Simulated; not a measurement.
# The cost of calculations on Al15BN16

The system is a periodic cell of composition Al15BN16. A run at the HSE06 level (96 atoms, 1×1×1 k mesh) took 34 s, on one NVIDIA H100 GPU and 2 threads of an AMD EPYC 7R13 (Zen 3). Every run below took under a minute.

Cell: 96 atoms, space group Pm, edges of 9.253, 10.663 and 9.861 Å, angles of 90°, 10.14 Å³ per atom. Single point with forces, populations and analysis of states, computed with an electronic-structure code. Settings: plane waves to 420 eV with PAW; a 1×1×1 k mesh; no spin polarisation. HSE06 took 34 s on one NVIDIA H100 GPU and 2 threads of an AMD EPYC 7R13 (Zen 3). Result: gap 5.57 eV, largest force 0.204 eV/Å.

Starting cell: 96 atoms, space group P1, edges of 9.238, 10.668 and 9.873 Å, angles of 90°, 10.14 Å³ per atom. Relaxation of the atoms and part of the cell, computed with an electronic-structure code. Further output: populations. Settings: plane waves to 420 eV with PAW; a 1×1×1 shifted k mesh; no spin polarisation; symmetry off. PBEsol took 17 s on one NVIDIA H100 GPU and 2 threads of an AMD EPYC 7R13 (Zen 3). Result: relaxed volume 10.14 Å³/atom, gap 4.97 eV.

The HSE06 run was launched with `dft run in.yaml --threads 2 --pin off --max-ram 19000MiB --runs-dir r --events-out ev --progress --plain --backend cuda --devices 0, --max-vram 18GiB`.

Times are wall-clock times, each measured once on a shared host, where other jobs can slow it. Other jobs may have used the GPU too. The program was a development build of December 2026, and later builds may differ in speed. Gaps are read on the k mesh, which can miss the band edges. Results belong to these settings; their convergence is not shown here.
